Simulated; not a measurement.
# The cost of calculations on CH3BOSi

CH3BOSi has 7 atoms, and is taken here as neutral and with spin multiplicity 1. A run at the CCSD(T)/def2-TZVPP level (177 basis functions) finished in 30 s, on 2 threads of an Arm Neoverse V1.

Neighbour distances include: Si–O 1.67 Å, Si–C 1.87 Å, B–C 1.37 Å, O–H 0.96 Å. Single points, computed with an electronic-structure code. Settings: def2-TZVPP (177 functions). Each run used 2 threads of an Arm Neoverse V1.
- PBE-D4: 1.6 s; energy −429.18311 hartree
- r²SCAN-D4: 3.6 s; energy −429.39398 hartree
- B3LYP-D4: 2.3 s; energy −429.53869 hartree
- PBE0-D4: 2.3 s; energy −429.21375 hartree, HOMO–LUMO gap 4.70 eV
- ωB97M-V: 7.5 s; energy −429.43491 hartree
- CCSD(T) (8 frozen orbitals): 30 s; energy −428.76856 hartree, correlation energy −0.64698 hartree

At the same numerical settings on the same kind of machine, r²SCAN-D4 took about 2.2 times as long as PBE-D4, ωB97M-V about 4.7 times and CCSD(T) about 18 times.

The CCSD(T) run was launched with `dft run in.yaml --threads 2 --pin off --events-out ev --progress --plain --max-ram 4352MiB`.

Times are wall-clock times, each measured once on a host shared with other jobs, which makes it rough. The program was a development build of December 2026, and later builds may differ in speed. Unless noted, its times include a search for a lower state from other starts. The results hold for the settings shown, and need not be converged.
